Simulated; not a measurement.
C4H12F2N2Si at 2 levels of theory: results, times and hardware

C4H12F2N2Si (SMILES CN(C)[Si](F)(F)N(C)C) has 21 atoms, and is taken here as neutral and with spin multiplicity 3, which need not be its ground state. A run at the HSE06/aug-cc-pVTZ level (694 basis functions) finished in 77 s, on one NVIDIA H100 GPU and 5 threads of an AMD EPYC 7R13 (Zen 3). Every run below took under five minutes.

Neighbour distances: Si–F 1.59 Å, Si–N 1.69 Å, C–N 1.44 to 1.45 Å, C–H 1.09 to 1.10 Å. Single point with forces, run with an electronic-structure code. Settings: aug-cc-pVTZ (694 functions); unrestricted. HSE06 took 77 s on one NVIDIA H100 GPU and 5 threads of an AMD EPYC 7R13 (Zen 3). Result: energy −757.83461 hartree, dipole 3.16 D.

Another geometry was used too. Neighbour distances: Si–F 1.99 Å, Si–N 2.11 Å, C–N 1.81 Å. No bond of normal length joins its 13 pieces, which come within 1.36 Å. The geometry need not be a minimum. Single point with forces, computed with an electronic-structure code. Settings: def2-SVPD (286 functions); unrestricted. B97M-V took 31 s on one NVIDIA H100 GPU and 5 threads of an AMD EPYC 7R13 (Zen 3). Result: energy −757.10481 hartree, dipole 6.22 D.

The HSE06/aug-cc-pVTZ run was launched with:
    dft run in.yaml --threads 5 --pin off --events-out ev --progress --plain --max-ram 66560MiB --backend cuda --devices 0, --max-vram 37GiB

Each time is the wall time of a single run on a host shared with other jobs, which makes it rough. Other jobs may have used the GPU too. The program was a development build of December 2026, and later builds may differ in speed. Unless noted, its times include a search for a lower state from other starts. The results hold for the settings shown, and need not be converged.
